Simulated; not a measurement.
# What PBE and r²SCAN cost for Ca3Zr3N2

The system is a crystal of composition Ca3Zr3N2. A run at the r²SCAN level (8 atoms, 12×12×2 k mesh) took 43 s, on 1 thread of an Intel Xeon at 2.7 GHz.

Cell: 8 atoms, space group P-3m1, edges of 3.453, 3.453 and 17.299 Å, angles of 90°, 90° and 120°, 22.33 Å³ per atom. Single points with forces and stress, computed with an electronic-structure code. Settings: no spin polarisation. Each one ran with 1 thread of an Intel Xeon at 2.7 GHz.
- PBE (plane waves to 420 eV with PAW; 6×6×2 mesh): 9.9 s; no gap, pressure 0.1 GPa, largest force 0.029 eV/Å
- r²SCAN (plane waves to 500 eV with PAW; 12×12×2 mesh): 43 s; no gap, pressure −0.2 GPa, largest force 0.066 eV/Å

No cost ratio is given, since the runs differ in settings.

The r²SCAN run was launched with `dft run input.yaml --threads 1 --pin off --max-ram 2560MiB --backend cpu --events-out ev --progress --plain --runs-dir out`.

Each time is the wall time of a single run on a host shared with other jobs, which makes it rough. The times of the program are those of a development build of December 2026. Results belong to these settings; their convergence is not shown here.
